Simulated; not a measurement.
Timings for C6H6SSi: r²SCAN, CCSD(T) and more

C6H6SSi (SMILES C#CC1=CC=C(S)[SiH2]1) has 14 atoms, and is taken here as neutral and with spin multiplicity 1. A run at the CCSD(T)/def2-SVP level (150 basis functions) needed 47 s, on 2 threads of an Intel Xeon Platinum 8259CL (Cascade Lake). Every run below took under a minute.

Neighbour distances include: C–S 1.75 Å, Si–C 1.89 to 1.90 Å, C–C 1.23 to 1.46 Å, S–H 1.36 Å. Single points, run with an electronic-structure code. Hardware for each run: 2 threads of an Intel Xeon Platinum 8259CL (Cascade Lake).

Method   Basis                       Energy (hartree)  Correlation energy (hartree)  Wall time  Notes
MP2      def2-TZVPP (354 functions)  −918.38642        −1.22255                      30 s       16 frozen orbitals
CCSD(T)  def2-SVP (150 functions)    −917.77352        −1.10388                      47 s       16 frozen orbitals

No ratio is drawn from the two times, since the runs differ in settings.

Another geometry was used too. Neighbour distances include: C–S 1.75 Å, Si–C 1.89 to 1.90 Å, C–C 1.20 to 1.44 Å, S–H 1.33 Å. Single point, run with an electronic-structure code. Settings: def2-SVP (150 functions); no search from other starts. r²SCAN-D4 took 4.2 s on 2 threads of an Intel Xeon Platinum 8259CL (Cascade Lake). Result: energy −919.25324 hartree, HOMO–LUMO gap 2.41 eV.

The CCSD(T)/def2-SVP run was launched with:
    dft run input.yaml --threads 2 --pin off --max-ram 5220MiB --events-out events.jsonl --progress --plain --runs-dir runs

Each time is the wall time of a single run on a host shared with other jobs, which makes it rough. The program was a development build of December 2026, and later builds may differ in speed. Unless noted, its times include a search for a lower state from other starts. The results hold for the settings shown, and need not be converged.
